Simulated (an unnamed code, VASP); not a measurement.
# Pt12Ge12 at 2 levels of theory: results, times and hardware

The system is a slab of composition Pt12Ge12. A relaxation of the atoms at the r²SCAN+rVV10 level (24 atoms, 10×8×1 k mesh) finished in 12 min in the unnamed code, on 4 threads of an Intel Xeon 6975P-C (Granite Rapids).

Starting cell: 24 atoms, edges of 5.727, 6.096 and 23.295 Å, angles of 90°. Relaxation of the atoms, run with the unnamed code. Settings: plane waves to 500 eV with PAW (an earlier set); a 10×8×1 k mesh; no spin polarisation. r²SCAN+rVV10 took 12 min on 4 threads of an Intel Xeon 6975P-C (Granite Rapids). Result: no gap.

Another structure of this composition: 24 atoms, edges of 3.723, 6.105 and 30.515 Å, angles of 90°. Single point with forces and stress, run with VASP 6.6.1. Settings: plane waves to 410 eV with PAW (Ge_d, Pt); a 10×8×1 k mesh; no spin polarisation; PBE-D3(BJ). Result: no gap, largest force 0.009 eV/Å.

The r²SCAN+rVV10 run was launched with `dft run input.yaml --threads 4 --pin off --max-ram 12288MiB --backend cpu --events-out ev --progress --plain --runs-dir out`.

Each time is the wall time of a single run on a shared host, where other jobs can slow it. The times of the unnamed code are those of a development build of December 2026. Results belong to these settings; their convergence is not shown here.
